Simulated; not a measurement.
What PBE and r²SCAN cost for Ag4SbCl

The system is a crystal of composition Ag4SbCl. A run at the r²SCAN level (6 atoms, 10×6×6 k mesh) finished in 2.6 min, on 1 thread of an Intel Xeon Platinum 8259CL (Cascade Lake). Every run below took under ten minutes.

Cell: 6 atoms, space group Pm, edges of 3.280, 6.115 and 6.583 Å, angles of 90°, 102.7° and 90°, 21.47 Å³ per atom. Single points with forces and stress, run with an electronic-structure code. Settings: a 10×6×6 k mesh; no spin polarisation. Each one ran with 1 thread of an Intel Xeon Platinum 8259CL (Cascade Lake).

Method  Basis        Gap (eV)  Pressure (GPa)  Largest force (eV/Å)  Wall time  Notes
PBE     PAW, 420 eV  none      0.0             0.003                 5.8 min    also bands on a path, DOS, Bader charges, populations and fields on a grid
r²SCAN  PAW, 500 eV  none      −1.8            0.080                 2.6 min

No ratio is drawn from the two times, since the runs differ in settings.

The r²SCAN run was launched with:
    dft run input.yaml --threads 1 --pin off --max-ram 2560MiB --backend cpu --events-out ev --progress --plain --runs-dir out

Times are wall-clock times, each measured once on a shared host, where other jobs can slow it. The times of the program are those of a development build of December 2026. Results belong to these settings; their convergence is not shown here.
